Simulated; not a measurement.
What PBE and CCSD(T) cost for PtS2

PtS2 has 3 atoms, and is taken here with a charge of −1 and with spin multiplicity 2. A run at the CCSD(T)/def2-TZVPPD level (161 basis functions) finished in 3.2 min, on 4 threads of an Arm Neoverse V1, building on an earlier run. Every run below took under five minutes.

Neighbour distances: Pt–S 2.11 Å. Single points, computed with an electronic-structure code. Settings: unrestricted; no search from other starts; core potential; started from an earlier run. Each one ran with 4 threads of an Arm Neoverse V1.

Method      Basis                        Energy (hartree)  Correlation energy (hartree)  Wall time  Notes
PBE-D4      def2-TZVPD (135 functions)   −915.60647        –                             2.3 s
revPBE-D4   def2-TZVPD (135 functions)   −915.84306        –                             2.5 s
B97M-V      def2-TZVPD (135 functions)   −915.65373        –                             8.0 s
r²SCAN-D4   def2-TZVPD (135 functions)   −915.88802        –                             11 s
HSE06-D4    def2-TZVPD (135 functions)   −915.57567        –                             6.5 s
PBE0-D4     def2-TZVPD (135 functions)   −915.58942        –                             6.5 s
r²SCANh-D4  def2-TZVPD (135 functions)   −915.84993        –                             13 s
PBE-QIDH    def2-TZVPD (135 functions)   −915.22236        –                             17 s       10 frozen orbitals; also forces
MP2         def2-TZVPD (135 functions)   −914.36697        −0.78975                      4.7 s      10 frozen orbitals
RPA@PBE     def2-TZVPD (135 functions)   −914.69724        −1.20008                      3.4 s      10 frozen orbitals
CCSD(T)     def2-TZVPPD (161 functions)  −914.58720        −1.00618                      3.2 min    10 frozen orbitals

No ratio to PBE-D4/def2-TZVPD is drawn for the higher levels, because of different settings or a start from an earlier run. ⟨S²⟩ of the unrestricted determinant reaches 1.68, against 0.75 for a pure spin state. The T1 diagnostic reaches 0.083, so coupled cluster is less dependable here than usual.

The CCSD(T)/def2-TZVPPD run was launched with:
    dft run in.yaml --threads 4 --pin off --events-out ev --progress --plain --max-ram 3916MiB

Each time is the wall time of a single run on a shared host, where other jobs can slow it. The times of the program are those of a development build of December 2026. The results hold for the settings shown, and need not be converged.
